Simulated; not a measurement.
# The cost of calculations on Mg10H6O13

Mg10H6O13 has 29 atoms, and is taken here as neutral and with spin multiplicity 1. A run at the RPA@PBE/def2-SVP level (392 basis functions) needed 5.0 s, on one NVIDIA H100 GPU and 2 threads of an AMD EPYC 7R13 (Zen 3), building on an earlier run.

Neighbour distances: Mg–Mg 2.67 to 3.51 Å, Mg–O 1.90 to 2.29 Å, O–H 0.97 to 0.98 Å. Single points, computed with an electronic-structure code. Settings: no search from other starts; started from an earlier run. Hardware for each run: one NVIDIA H100 GPU and 2 threads of an AMD EPYC 7R13 (Zen 3).
- PBE-D4 (def2-SVP, 392 functions): 3.9 s; energy −2980.11407 hartree, HOMO–LUMO gap 3.01 eV
- r²SCAN-D4 (def2-TZVP, 759 functions; density fitting; also forces): 9.0 s; energy −2983.53938 hartree, HOMO–LUMO gap 3.70 eV, dipole 3.02 D
- B3LYP-D4 (def2-TZVP, 759 functions; density fitting): 6.0 s; energy −2984.46763 hartree, HOMO–LUMO gap 4.66 eV
- PBE0-D4 (def2-SVP, 392 functions): 3.8 s; energy −2980.27985 hartree, HOMO–LUMO gap 5.19 eV
- MP2 (def2-SVP, 392 functions; 23 frozen orbitals): 3.3 s; energy −2975.68233 hartree, correlation energy −2.92254 hartree
- RPA@PBE (def2-SVP, 392 functions; 23 frozen orbitals): 5.0 s; energy −2976.85246 hartree, correlation energy −4.32469 hartree

No ratio to PBE-D4/def2-SVP is drawn for the higher levels, because of different settings or a start from an earlier run.

The RPA@PBE/def2-SVP run was launched with `dft run in.yaml --threads 2 --pin off --events-out ev --progress --plain --max-ram 22528MiB --backend cuda --devices 0, --max-vram 18GiB`.

Times are wall-clock times, each measured once on a shared host, where other jobs can slow it. Other jobs may have used the GPU too. The program was a development build of December 2026, and later builds may differ in speed. Results belong to these settings; their convergence is not shown here.
